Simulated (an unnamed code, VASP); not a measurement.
# How long does r²SCAN take for BeSc?

The system is a crystal of composition BeSc. A relaxation of cell and atoms at the r²SCAN level (2 atoms, 6×6×6 k mesh) needed 22 s in the unnamed code, on 1 thread of an Arm Neoverse V1.

Starting cell: 2 atoms, space group P4/mmm, edges of 2.779, 2.779 and 3.643 Å, angles of 90°, 14.07 Å³ per atom. Relaxation of cell and atoms, run with the unnamed code. Settings: plane waves to 500 eV with PAW; a 6×6×6 k mesh; no spin polarisation. r²SCAN took 22 s on 1 thread of an Arm Neoverse V1. Result: relaxed volume 15.99 Å³/atom, no gap.

Another cell: 2 atoms, space group Pm-3m, edges of 3.170 Å, angles of 90°, 15.93 Å³ per atom. Single point, run with VASP 6.6.1. Settings: plane waves to 600 eV with PAW (Be, Sc_sv); a 6×6×6 k mesh; no spin polarisation; PBE. Result: no gap, pressure 0.4 GPa.

The r²SCAN run was launched with `dft run input.yaml --threads 1 --pin off --max-ram 2560MiB --backend cpu --events-out ev --progress --plain --runs-dir out`.

Times are wall-clock times, each measured once on a host shared with other jobs, which makes it rough. The times of the unnamed code are those of a development build of December 2026. Results belong to these settings; their convergence is not shown here.
